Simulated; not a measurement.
# C3H10FNSi at 2 levels of theory: results, times and hardware

C3H10FNSi (SMILES CC([SiH3])NCF) has 16 atoms, and is taken here as neutral and with spin multiplicity 1. A geometry optimisation at the PBE0/STO-3G level (44 basis functions) finished in 72 s, on 1 thread of an Intel Xeon at 2.5 GHz (Skylake/Cascade Lake). Every run below took under five minutes.

Neighbour distances at the start include: Si–C 1.91 Å, C–F 1.37 Å, C–N 1.41 to 1.47 Å, C–C 1.60 Å. Geometry optimisations, run with an electronic-structure code. Settings: STO-3G (44 functions).

| Method | Energy (hartree) | Dipole (D) | Wall time | Hardware | Notes |
| --- | --- | --- | --- | --- | --- |
| PBE-D4 | −556.98135 | 0.67 | 27 s | 1 thread, Intel Xeon 6975P-C (Granite Rapids) | unrestricted |
| PBE0 | −557.08361 | 0.55 | 72 s | 1 thread, Intel Xeon at 2.5 GHz (Skylake/Cascade Lake) |  |

No cost ratio is given, since the runs differ in hardware and settings.

The PBE0 run was launched with `dft run input.yaml --threads 1 --pin off --max-ram 2048MiB --backend cpu --events-out ev --progress --plain --runs-dir out`.

Each time is the wall time of a single run on a host shared with other jobs, which makes it rough. The program was a development build of December 2026, and later builds may differ in speed. Unless noted, its times include a search for a lower state from other starts. The results hold for the settings shown, and need not be converged.
